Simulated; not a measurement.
# How long does CCSD(T) take for B2H2S2O?

B2H2S2O has 7 atoms, and is taken here with a charge of +1 and with spin multiplicity 2. A run at the CCSD(T)/cc-pVDZ level (88 basis functions) took 85 s, on 1 thread of an Arm Neoverse V2. Every run below took under five minutes.

Neighbour distances include: B–S 1.78 to 1.84 Å, B–O 1.39 Å, B–B 1.96 Å, S–H 1.35 Å. Single points, computed with an electronic-structure code. Settings: cc-pVDZ (88 functions); unrestricted. Each one ran with 1 thread of an Arm Neoverse V2.

| Method | Energy (hartree) | Correlation energy (hartree) | Wall time | Notes |
| --- | --- | --- | --- | --- |
| PBE | −921.81017 | – | 21 s |  |
| revPBE | −922.12958 | – | 21 s |  |
| r²SCAN | −922.18542 | – | 39 s |  |
| HF | −920.28066 | – | 8.7 s |  |
| B3LYP | −922.33989 | – | 20 s |  |
| PBE0 | −921.87931 | – | 21 s |  |
| ωB97M-V | −922.21873 | – | 3.6 min |  |
| MP2 | −920.85438 | −0.57372 | 7.8 s | 13 frozen orbitals |
| CCSD(T) | −920.92098 | −0.64031 | 85 s | 13 frozen orbitals |

No ratio to PBE is drawn for the higher levels, because of different settings or searches for a lower state. MP2 gives 90 % of the correlation energy of CCSD(T).

The CCSD(T) run was launched with `dft run run.yaml --threads 1 --pin off --max-ram 2610MiB --events-out events.jsonl --progress --plain --runs-dir runs`.

Each time is the wall time of a single run on a shared host, where other jobs can slow it. The program was a development build of December 2026, and later builds may differ in speed. Unless noted, its times include a search for a lower state from other starts. The results hold for the settings shown, and need not be converged.
